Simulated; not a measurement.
# B33P31: results and run times by method

The system is a supercell of composition B33P31. A run at the HSE06 level (64 atoms, 1×1×1 shifted k mesh) needed 90 s, on 7 threads of an Arm Neoverse V2. Every run below took under five minutes.

Starting cell: 64 atoms, edges of 9.040 Å, angles of 90°, 11.54 Å³ per atom. Relaxation of the atoms, run with an electronic-structure code. Further output: populations. Settings: plane waves to 420 eV with PAW; a 1×1×1 shifted k mesh; no spin polarisation; symmetry off. PBEsol took 35 s on 7 threads of an Arm Neoverse V2. Result: gap 0.55 eV.

Cell: 64 atoms, edges of 9.040 Å, angles of 90°, 11.54 Å³ per atom. Its atoms' positions may differ from those above. Single point with forces, populations and analysis of states, computed with an electronic-structure code. Settings: plane waves to 420 eV with PAW; a 1×1×1 shifted k mesh; no spin polarisation; symmetry off. HSE06 took 90 s on 7 threads of an Arm Neoverse V2. Result: largest force 0.568 eV/Å.

At one k point in this cell, the results of HSE06 may be off. The forces show that the atoms are well away from equilibrium.

The HSE06 run was launched with `dft run in.yaml --threads 7 --pin off --max-ram 13300MiB --runs-dir r --events-out ev --progress --plain`.

Each time is the wall time of a single run on a shared host, where other jobs can slow it. The program was a development build of December 2026, and later builds may differ in speed. Gaps lie between the cell's highest filled and lowest empty level on the k mesh. The results hold for the settings shown, and need not be converged.
